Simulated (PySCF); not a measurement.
# The cost of calculations on C2H3F3NO

C2H3F3NO (SMILES NC([O-])C(F)(F)F) has 10 atoms, and is taken here with a charge of −1 and with spin multiplicity 1. A run at the ωB97X-D3(BJ)/ma-def2-TZVP level (263 basis functions) finished in 16 s in PySCF, on 1 thread of an Arm Neoverse V1. Every run below took under a minute.

Neighbour distances include: C–F 1.35 to 1.36 Å, C–O 1.30 Å, C–N 1.50 Å, C–C 1.55 Å. Single points, run with PySCF 2.14.0 (with in-house routines). Settings: ma-def2-TZVP (263 functions); density fitting. Each run used 1 thread of an Arm Neoverse V1.

| Method | Energy (hartree) | HOMO–LUMO gap (eV) | Wall time |
| --- | --- | --- | --- |
| BP86 | −507.78289 | 2.85 | 29 s |
| ωB97X-D3(BJ) | −507.85942 | 7.79 | 16 s |

No cost ratio is given, because of possibly different loads on the hosts. The highest filled level lies above zero in at least one run, where the extra charge is then held only by the finite basis.

Times are wall-clock times, each measured once on a shared host, where other jobs can slow it. Results belong to these settings; their convergence is not shown here.
